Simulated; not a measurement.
# CH2NSe: results and run times by method

CH2NSe (SMILES C1[N][Se]1) has 5 atoms, and is taken here as neutral and with spin multiplicity 2. A run at the r²SCAN-D4/def2-SVP level (70 basis functions) finished in 3.0 s, on 1 thread of an Arm Neoverse V2. Every run below took under ten seconds.

Neighbour distances: N–Se 1.77 Å, C–Se 1.93 Å, C–N 1.39 Å, C–H 1.09 Å. Single points, run with an electronic-structure code. Settings: unrestricted. Hardware for each run: 1 thread of an Arm Neoverse V2.
- r²SCAN-D4 (def2-SVP, 70 functions; no search from other starts): 3.0 s; energy −2495.09555 hartree
- HF (STO-3G, 30 functions): 0.32 s; energy −2465.78029 hartree

No cost ratio is given, since the runs differ in settings.

The r²SCAN-D4/def2-SVP run was launched with `dft run input.yaml --threads 1 --pin off --max-ram 2610MiB --events-out events.jsonl --progress --plain --runs-dir runs`.

Times are wall-clock times, each measured once on a host shared with other jobs, which makes it rough. The program was a development build of December 2026, and later builds may differ in speed. Unless noted, its times include a search for a lower state from other starts. Results belong to these settings; their convergence is not shown here.
